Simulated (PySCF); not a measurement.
# The cost of calculations on C5H12N2Si

C5H12N2Si (SMILES C=NC1CCN([SiH3])C1) has 20 atoms, and is taken here as neutral and with spin multiplicity 1. An NMR calculation at the PBE0/pcSseg-1 level (203 basis functions) needed 2.0 min in PySCF, on 1 thread of an AMD EPYC. Every run below took under five minutes.

Neighbour distances include: Si–N 1.71 Å, C–N 1.25 to 1.44 Å, C–C 1.53 to 1.55 Å, Si–H 1.46 to 1.47 Å. NMR calculation with field gradients, run with PySCF 2.14.0 (with in-house routines). Settings: pcSseg-1 (203 functions); density fitting. PBE0 took 2.0 min on 1 thread of an AMD EPYC. Result: mean C shielding 110.3 ppm, mean H shielding 27.64 ppm, HOMO–LUMO gap 6.12 eV.

Another geometry was used too. Neighbour distances include: Si–N 1.73 Å, C–N 1.26 to 1.45 Å, C–C 1.53 to 1.55 Å, Si–H 1.49 to 1.50 Å. TDDFT calculation with polarisability, computed with PySCF 2.14.0 (with in-house routines). Settings: def2-SVPD (260 functions); density fitting; continuum solvent, chloroform. ωB97X-D (6 singlets) took 67 s on 1 thread of an Arm Neoverse V2. Result: lowest singlet excitation 5.10 eV, HOMO–LUMO gap 9.72 eV.

Times are wall-clock times, each measured once on a shared host, where other jobs can slow it. Results belong to these settings; their convergence is not shown here.
